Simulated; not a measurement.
# C2H10SiSn at 3 levels of theory: results, times and hardware

C2H10SiSn has 14 atoms, and is taken here with a charge of −1 and with spin multiplicity 2. A run at the PBE0-D4/def2-TZVPD level (263 basis functions) needed 34 s, on 2 threads of an AMD EPYC 7R13 (Zen 3).

Neighbour distances include: Sn–Si 2.59 Å, Sn–C 2.18 Å, Sn–H 1.74 Å, Si–H 1.51 Å. Single points, computed with an electronic-structure code. Settings: def2-TZVPD (263 functions); unrestricted; no search from other starts; core potential. Each run used 2 threads of an AMD EPYC 7R13 (Zen 3).
- BLYP-D4 (started from an earlier run): 20 s; energy −585.92411 hartree
- PBE-D4 (started from an earlier run): 21 s; energy −585.75314 hartree
- PBE0-D4: 34 s; energy −585.80627 hartree

No ratio to PBE-D4 is drawn for PBE0-D4, since the runs differ in settings. The highest filled level lies above zero in at least one run, where the extra charge is then held only by the finite basis.

The PBE0-D4 run was launched with `dft run in.yaml --threads 2 --pin off --events-out ev --progress --plain --max-ram 32768MiB --backend cpu`.

Each time is the wall time of a single run on a shared host, where other jobs can slow it. The times of the program are those of a development build of December 2026. Results belong to these settings; their convergence is not shown here.
